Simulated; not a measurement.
# InGeSiF2: results and run times by method

InGeSiF2 (SMILES [F][Ge]#[Si][In][F]) has 5 atoms, and is taken here as neutral and with spin multiplicity 2. A run at the r²SCAN-D4/def2-SVP level (104 basis functions) finished in 4.8 s, on 2 threads of an Intel Xeon 6975P-C (Granite Rapids). Every run below took under a minute.

Neighbour distances: In–Si 2.90 Å, In–F 2.21 Å, Ge–Si 2.43 Å, Ge–F 1.90 Å. Single points, computed with an electronic-structure code. Settings: unrestricted. Each run used 2 threads of an Intel Xeon 6975P-C (Granite Rapids).
- r²SCAN-D4 (def2-SVP, 104 functions; no search from other starts; core potential): 4.8 s; energy −2755.77014 hartree
- HF (STO-3G, 64 functions): 17 s; energy −8216.11506 hartree

No ratio is drawn from the two times, since the runs differ in settings. ⟨S²⟩ of the unrestricted determinant reaches 1.00, against 0.75 for a pure spin state.

The r²SCAN-D4/def2-SVP run was launched with `dft run input.yaml --threads 2 --pin off --max-ram 4350MiB --events-out events.jsonl --progress --plain --runs-dir runs`.

Each time is the wall time of a single run on a shared host, where other jobs can slow it. The program was a development build of December 2026, and later builds may differ in speed. Unless noted, its times include a search for a lower state from other starts. Results belong to these settings; their convergence is not shown here.
